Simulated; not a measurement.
Timings for CH4BClSi: PBE, CCSD(T) and more

CH4BClSi has 8 atoms, and is taken here as neutral and with spin multiplicity 1. A run at the CCSD(T)/def2-TZVPP level (202 basis functions) needed 61 s, on 2 threads of an Arm Neoverse V1. Every run below took under five minutes.

Neighbour distances include: Si–Cl 2.59 Å, B–Cl 1.82 Å, Si–C 2.05 Å, B–C 1.49 Å. Single points, computed with an electronic-structure code. Settings: def2-TZVPP (202 functions). Each one ran with 2 threads of an Arm Neoverse V1.

Method     Energy (hartree)  Correlation energy (hartree)  HOMO–LUMO gap (eV)  Wall time  Notes
PBE-D4     −814.64463        –                             –                   2.5 s
r²SCAN-D4  −814.97193        –                             –                   5.0 s
B3LYP-D4   −815.12715        –                             –                   3.2 s
PBE0-D4    −814.71951        –                             4.31                3.5 s
ωB97M-V    −814.99697        –                             –                   11 s
CCSD(T)    −813.97774        −0.65294                      –                   61 s       12 frozen orbitals

On like hardware and at like settings, r²SCAN-D4 took about 2.0 times as long as PBE-D4, ωB97M-V about 4.2 times and CCSD(T) about 24 times.

The CCSD(T) run was launched with:
    dft run in.yaml --threads 2 --pin off --events-out ev --progress --plain --max-ram 4352MiB

Times are wall-clock times, each measured once on a shared host, where other jobs can slow it. The times of the program are those of a development build of December 2026. Unless noted, its times include a search for a lower state from other starts. Results belong to these settings; their convergence is not shown here.
